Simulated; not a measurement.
# The cost of calculations on ZnSiNH4O

ZnSiNH4O has 8 atoms, and is taken here with a charge of +1 and with spin multiplicity 1. A run at the CCSD(T)/def2-SVP level (97 basis functions) took 4.8 s, on 2 threads of an Intel Xeon 6975P-C (Granite Rapids). Every run below took under ten seconds.

Neighbour distances include: Zn–O 2.19 Å, Zn–N 2.05 Å, Si–O 1.70 Å, Si–N 1.87 Å. Single points, computed with an electronic-structure code. Each run used 2 threads of an Intel Xeon 6975P-C (Granite Rapids).

| Method | Basis | Energy (hartree) | Correlation energy (hartree) | Wall time | Notes |
| --- | --- | --- | --- | --- | --- |
| MP2 | def2-TZVPP (224 functions) | −2199.66356 | −1.38482 | 3.6 s | 12 frozen orbitals |
| CCSD(T) | def2-SVP (97 functions) | −2198.61208 | −0.83867 | 4.8 s | 12 frozen orbitals |

No cost ratio is given, since the runs differ in settings.

The CCSD(T)/def2-SVP run was launched with `dft run input.yaml --threads 2 --pin off --max-ram 4350MiB --events-out events.jsonl --progress --plain --runs-dir runs`.

Times are wall-clock times, each measured once on a shared host, where other jobs can slow it. The times of the program are those of a development build of December 2026. Unless noted, its times include a search for a lower state from other starts. The results hold for the settings shown, and need not be converged.
